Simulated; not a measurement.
The cost of calculations on CHBCl2F2

CHBCl2F2 (SMILES Cl.FB(F)[C]Cl) has 7 atoms, and is taken here as neutral and with spin multiplicity 1. A run at the r²SCAN-D4/def2-SVP level (97 basis functions) needed 1.4 s, on 1 thread of an Intel Xeon 6975P-C (Granite Rapids). Every run below took under ten seconds.

Neighbour distances: C–Cl 1.60 Å, B–F 1.33 Å, B–C 1.48 Å, Cl–H 1.28 Å. No bond of normal length joins CBClF2 and HCl, which come within 3.20 Å. Single points, computed with an electronic-structure code. Hardware for each run: 1 thread of an Intel Xeon 6975P-C (Granite Rapids).

Method     Basis                    Energy (hartree)  HOMO–LUMO gap (eV)  Wall time  Notes
r²SCAN-D4  def2-SVP (97 functions)  −1182.95175       0.81                1.4 s      no search from other starts
HF         STO-3G (39 functions)    −1167.50830       –                   0.18 s

No cost ratio is given, since the runs differ in settings.

The r²SCAN-D4/def2-SVP run was launched with:
    dft run input.yaml --threads 1 --pin off --max-ram 2610MiB --events-out events.jsonl --progress --plain --runs-dir runs

Times are wall-clock times, each measured once on a host shared with other jobs, which makes it rough. The times of the program are those of a development build of December 2026. Unless noted, its times include a search for a lower state from other starts. Results belong to these settings; their convergence is not shown here.
